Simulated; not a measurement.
# CH5FGeO2: results and run times by method

CH5FGeO2 (SMILES [CH3][Ge]([OH])([OH])[F]) has 10 atoms, and is taken here as neutral and with spin multiplicity 1. A run at the CCSD(T)/def2-TZVPP level (242 basis functions) took 63 s, on 4 threads of an Intel Xeon 6975P-C (Granite Rapids). Every run below took under five minutes.

Neighbour distances include: Ge–F 1.74 Å, Ge–O 1.75 to 1.76 Å, Ge–C 1.92 Å, O–H 0.96 Å. Single points, run with an electronic-structure code. Each one ran with 4 threads of an Intel Xeon 6975P-C (Granite Rapids).

| Method | Basis | Energy (hartree) | Correlation energy (hartree) | HOMO–LUMO gap (eV) | Dipole (D) | Wall time | Notes |
| --- | --- | --- | --- | --- | --- | --- | --- |
| BLYP-D4 | def2-TZVPP (242 functions) | −2368.67196 | – | 6.41 | – | 1.0 s |  |
| revPBE-D4 | def2-TZVPP (242 functions) | −2368.41584 | – | 6.57 | – | 1.3 s |  |
| B97M-V | def2-TZVPP (242 functions) | −2368.18881 | – | 7.28 | – | 4.1 s |  |
| r²SCAN-D4 | def2-TZVPP (242 functions) | −2368.51603 | – | 7.49 | 1.08 | 2.3 s | also forces |
| CAM-B3LYP-D4 | def2-TZVPP (242 functions) | −2368.69704 | – | 11.50 | – | 2.0 s |  |
| HSE06-D4 | def2-TZVPP (242 functions) | −2368.08468 | – | 8.41 | – | 1.9 s |  |
| PBE0-D4 | def2-TZVPP (242 functions) | −2368.09750 | – | 9.19 | – | 2.3 s |  |
| B2PLYP | def2-TZVPP (242 functions) | −2368.10969 | – | – | – | 3.1 s | 13 frozen orbitals |
| MP2 | def2-QZVPP (467 functions) | −2367.12314 | −1.50133 | – | – | 13 s | 13 frozen orbitals |
| RPA@PBE | def2-TZVPP (242 functions) | −2367.26383 | −1.77561 | – | – | 3.2 s | 13 frozen orbitals |
| CCSD(T) | def2-TZVPP (242 functions) | −2366.78080 | −1.21524 | – | – | 63 s | 13 frozen orbitals |

At the same numerical settings on the same kind of machine, B2PLYP/def2-TZVPP took about 3.1 times as long as BLYP-D4/def2-TZVPP, RPA@PBE/def2-TZVPP about 3.2 times and CCSD(T)/def2-TZVPP about 63 times. No ratio to BLYP-D4/def2-TZVPP is drawn for r²SCAN-D4/def2-TZVPP or MP2/def2-QZVPP, since the runs differ in settings.

The CCSD(T)/def2-TZVPP run was launched with `dft run in.yaml --threads 4 --pin off --events-out ev --progress --plain --max-ram 10444MiB`.

Times are wall-clock times, each measured once on a host shared with other jobs, which makes it rough. The program was a development build of December 2026, and later builds may differ in speed. Unless noted, its times include a search for a lower state from other starts. The results hold for the settings shown, and need not be converged.
